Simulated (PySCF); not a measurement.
C5H8N2S at 2 levels of theory: results, times and hardware

C5H8N2S (SMILES CC(C)c1ncsn1) has 16 atoms, and is taken here as neutral and with spin multiplicity 1. A TDDFT calculation at the HSE06/def2-SVPD level (231 basis functions) needed 36 s in PySCF, on 1 thread of an Arm Neoverse V1.

Neighbour distances include: N–S 1.63 Å, C–S 1.73 Å, C–N 1.29 to 1.36 Å, C–C 1.49 to 1.53 Å. TDDFT calculations with polarisability, computed with PySCF 2.14.0 (with in-house routines). Settings: def2-SVPD (231 functions); density fitting. Each one ran with 1 thread of an Arm Neoverse V1.

Method  Lowest singlet excitation (eV)  HOMO–LUMO gap (eV)  Wall time  Notes
HSE06   5.36                            5.73                36 s       6 singlets; Tamm–Dancoff; continuum solvent, dichloromethane
PBE0    5.21                            6.51                47 s       6 singlets and 2 triplets; also fields on a grid

No cost ratio is given, since the runs differ in settings.

Times are wall-clock times, each measured once on a shared host, where other jobs can slow it. Results belong to these settings; their convergence is not shown here.
